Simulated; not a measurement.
How long does B2PLYP take for CH7BGa2?

CH7BGa2 has 11 atoms, and is taken here as neutral and with spin multiplicity 3, which need not be its ground state. A run at the B2PLYP/def2-SVP level (127 basis functions) needed 18 s, on 4 threads of an Arm Neoverse V1. Every run below took under a minute.

Neighbour distances include: Ga–Ga 2.45 Å, Ga–C 2.12 Å, Ga–B 2.34 Å, B–C 1.49 Å. Single point with forces, computed with an electronic-structure code. Settings: def2-SVP (127 functions); unrestricted; no search from other starts. ωB97X took 12 s on 4 threads of an Arm Neoverse V1. Result: energy −3916.25824 hartree, dipole 0.38 D.

Another geometry was used too. Neighbour distances include: Ga–Ga 2.47 Å, Ga–C 2.14 Å, Ga–B 2.34 to 2.52 Å, B–C 1.58 Å. The geometry need not be a minimum. Single point with forces, run with an electronic-structure code. Settings: def2-SVP (127 functions); unrestricted. B2PLYP (20 frozen orbitals) took 18 s on 4 threads of an Arm Neoverse V1. Result: energy −3915.35683 hartree.

The B2PLYP run was launched with:
    dft run in.yaml --threads 4 --pin off --events-out ev --progress --plain --max-ram 10444MiB

Each time is the wall time of a single run on a shared host, where other jobs can slow it. The times of the program are those of a development build of December 2026. Unless noted, its times include a search for a lower state from other starts. Results belong to these settings; their convergence is not shown here.
